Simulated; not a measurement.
# What HF and r²SCAN cost for C3H3FNa

C3H3FNa has 8 atoms, and is taken here with a charge of +1 and with spin multiplicity 1. A run at the r²SCAN-D4/def2-SVP level (86 basis functions) needed 2.8 s, on 1 thread of an Arm Neoverse V1.

Neighbour distances include: Na–F 1.99 Å, Na–C 2.81 to 2.91 Å, C–F 1.41 Å, C–C 1.20 to 1.45 Å. Single points, run with an electronic-structure code. Hardware for each run: 1 thread of an Arm Neoverse V1.
- r²SCAN-D4 (def2-SVP, 86 functions; no search from other starts): 2.8 s; energy −377.63031 hartree
- HF (STO-3G, 32 functions): 0.18 s; energy −371.72910 hartree

No cost ratio is given, since the runs differ in settings.

The r²SCAN-D4/def2-SVP run was launched with `dft run input.yaml --threads 1 --pin off --max-ram 2610MiB --events-out events.jsonl --progress --plain --runs-dir runs`.

Each time is the wall time of a single run on a host shared with other jobs, which makes it rough. The program was a development build of December 2026, and later builds may differ in speed. Unless noted, its times include a search for a lower state from other starts. Results belong to these settings; their convergence is not shown here.
